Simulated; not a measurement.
# The cost of calculations on C3H7GeN

C3H7GeN (SMILES [GeH3][CH2]N1C=C1) has 12 atoms, and is taken here as neutral and with spin multiplicity 1. A run at the CCSD(T)/def2-TZVPP level (270 basis functions) took 3.2 min, on 4 threads of an Intel Xeon Platinum 8175M (Skylake). Every run below took under five minutes.

Neighbour distances include: Ge–C 1.97 Å, C–N 1.47 to 1.49 Å, C–C 1.27 Å, Ge–H 1.54 Å. Single points, run with an electronic-structure code. Hardware for each run: 4 threads of an Intel Xeon Platinum 8175M (Skylake).

| Method | Basis | Energy (hartree) | Correlation energy (hartree) | HOMO–LUMO gap (eV) | Dipole (D) | Wall time | Notes |
| --- | --- | --- | --- | --- | --- | --- | --- |
| PBE-D4 | def2-TZVPP (270 functions) | −2249.66377 | – | 3.40 | 1.82 | 3.3 s | also forces |
| r²SCAN-D4 | def2-TZVPP (270 functions) | −2250.08286 | – | 3.84 | 1.87 | 5.5 s | also forces |
| B3LYP-D4 | def2-TZVPP (270 functions) | −2250.26107 | – | 5.26 | 1.89 | 6.5 s | also forces |
| PBE0-D4 | def2-TZVPP (270 functions) | −2249.73070 | – | 5.75 | – | 3.8 s |  |
| ωB97X-V | def2-TZVPP (270 functions) | −2249.95458 | – | 10.40 | – | 9.0 s |  |
| B2PLYP | def2-TZVPP (270 functions) | −2249.67148 | – | – | – | 7.5 s | 13 frozen orbitals |
| MP2 | def2-QZVPP (527 functions) | −2248.71362 | −1.26877 | – | – | 36 s | 13 frozen orbitals |
| CCSD(T) | def2-TZVPP (270 functions) | −2248.43158 | −1.03670 | – | – | 3.2 min | 13 frozen orbitals |

At the same numerical settings on the same kind of machine, r²SCAN-D4/def2-TZVPP took about 1.7 times as long as PBE-D4/def2-TZVPP, and B3LYP-D4/def2-TZVPP about 2.0 times. No ratio to PBE-D4/def2-TZVPP is drawn for the other higher levels, since the runs differ in settings.

The CCSD(T)/def2-TZVPP run was launched with `dft run in.yaml --threads 4 --pin off --events-out ev --progress --plain --max-ram 10444MiB`.

Times are wall-clock times, each measured once on a host shared with other jobs, which makes it rough. The times of the program are those of a development build of December 2026. Unless noted, its times include a search for a lower state from other starts. Results belong to these settings; their convergence is not shown here.
